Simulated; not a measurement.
# Timings for C3H5FO2S: r²SCAN and PBE0

C3H5FO2S (SMILES CSC(F)C(=O)O) has 12 atoms, and is taken here as neutral and with spin multiplicity 3, which need not be its ground state. A run at the PBE0/def2-SVPD level (196 basis functions) needed 15 s, on 2 threads of an Intel Xeon 6975P-C (Granite Rapids). Every run below took under a minute.

Neighbour distances include: C–S 1.82 to 1.83 Å, C–F 1.37 Å, C–O 1.20 to 1.34 Å, C–C 1.52 Å. Single point, run with an electronic-structure code. Settings: def2-SVPD (196 functions); unrestricted. PBE0 took 15 s on 2 threads of an Intel Xeon 6975P-C (Granite Rapids). Result: energy −764.74862 hartree.

Another geometry was used too. Neighbour distances include: C–S 1.81 to 1.83 Å, C–F 1.36 Å, C–O 1.20 to 1.33 Å, C–C 1.52 Å. Single point, run with an electronic-structure code. Settings: def2-SVP (127 functions); unrestricted; no search from other starts. r²SCAN-D4 took 2.5 s on 2 threads of an Intel Xeon 6975P-C (Granite Rapids). Result: energy −765.03677 hartree.

The PBE0/def2-SVPD run was launched with `dft run input.yaml --threads 2 --pin off --max-ram 4350MiB --events-out events.jsonl --progress --plain --runs-dir runs`.

Times are wall-clock times, each measured once on a shared host, where other jobs can slow it. The program was a development build of December 2026, and later builds may differ in speed. Unless noted, its times include a search for a lower state from other starts. The results hold for the settings shown, and need not be converged.
